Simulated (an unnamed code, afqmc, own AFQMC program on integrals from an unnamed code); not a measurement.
# The cost of calculations on CH4NSi

CH4NSi has 7 atoms, and is taken here as neutral and with spin multiplicity 2. A run at the CCSD(T)/def2-QZVPP level (304 basis functions) finished in 16 s in the unnamed code, on one NVIDIA H100 GPU and 1 thread of an AMD EPYC 7R13 (Zen 3).

Neighbour distances: C–N 1.16 Å, Si–H 1.48 to 1.64 Å, C–H 1.30 Å. The geometry need not be a minimum. Single points, computed with the unnamed code.

| Method | Basis | Energy (hartree) | Correlation energy (hartree) | Wall time | Hardware | Notes |
| --- | --- | --- | --- | --- | --- | --- |
| PBE | cc-pVDZ (66 functions) | −384.34949 | – | 1.3 s | 1 thread, AMD EPYC 7R13 (Zen 3) | unrestricted |
| r²SCAN | cc-pVDZ (66 functions) | −384.53606 | – | 3.0 s | 1 thread, AMD EPYC 7R13 (Zen 3) | unrestricted |
| HF | cc-pVDZ (66 functions) | −383.45471 | – | 0.82 s | 1 thread, AMD EPYC 7R13 (Zen 3) | unrestricted |
| B3LYP | cc-pVDZ (66 functions) | −384.64306 | – | 2.0 s | 1 thread, AMD EPYC 7R13 (Zen 3) | unrestricted |
| PBE0 | cc-pVDZ (66 functions) | −384.37882 | – | 1.8 s | 1 thread, AMD EPYC 7R13 (Zen 3) | unrestricted |
| ωB97M-V | cc-pVDZ (66 functions) | −384.54656 | – | 6.0 s | 1 thread, AMD EPYC 7R13 (Zen 3) | unrestricted |
| B2PLYP | cc-pVDZ (66 functions) | −384.39441 | – | 2.5 s | 1 thread, AMD EPYC 7R13 (Zen 3) | 7 frozen orbitals; unrestricted |
| RPA@PBE | cc-pVDZ (66 functions) | −384.08787 | −0.67088 | 1.9 s | 1 thread, AMD EPYC 7R13 (Zen 3) | 7 frozen orbitals; unrestricted |
| FIC-NEVPT4(SD)(9,9) | cc-pVDZ (66 functions) | −383.89037 | – | 8.0 s | 1 × NVIDIA H100 + 2 threads, AMD EPYC 7R13 (Zen 3) | frozen core; restricted open-shell |
| CCSD(T) | def2-TZVPP (160 functions) | −384.02093 | −0.52506 | 5.5 s | 1 × NVIDIA H100 + 1 thread, AMD EPYC 7R13 (Zen 3) | 7 frozen orbitals; unrestricted |
| CCSD(T) | def2-QZVPP (304 functions) | −384.06084 | −0.55208 | 16 s | 1 × NVIDIA H100 + 1 thread, AMD EPYC 7R13 (Zen 3) | 7 frozen orbitals; unrestricted |
| CCSDT(Q) | cc-pVDZ (66 functions) | −383.89779 | −0.44308 | 25 s | 1 × NVIDIA H100 + 2 threads, AMD EPYC 7R13 (Zen 3) | 7 frozen orbitals; unrestricted |

No ratio to PBE/cc-pVDZ is drawn for the higher levels, because of different hardware or settings or searches for a lower state. ⟨S²⟩ of the unrestricted determinant reaches 0.96, against 0.75 for a pure spin state.

The geometry is the same as above. Single point, run with afqmc (an in-house AFQMC program). Settings: cc-pVDZ (66 functions); unrestricted; 17 correlated electrons; integrals made beforehand; AFQMC/HF (phaseless, with the HF trial state; statistical error 1.16 millihartree). Result: energy −383.89783 hartree.

The CCSD(T)/def2-QZVPP run was launched with `dft run in.yaml --threads 1 --pin off --events-out ev --progress --plain --max-ram 24576MiB --backend cuda --devices 0, --max-vram 18GiB`.

Times are wall-clock times, each measured once on a shared host, where other jobs can slow it. Other jobs may have used the GPU too. The unnamed code was a development build of December 2026, and later builds may differ in speed. Unless noted, its times include a search for a lower state from other starts. The results hold for the settings shown, and need not be converged.
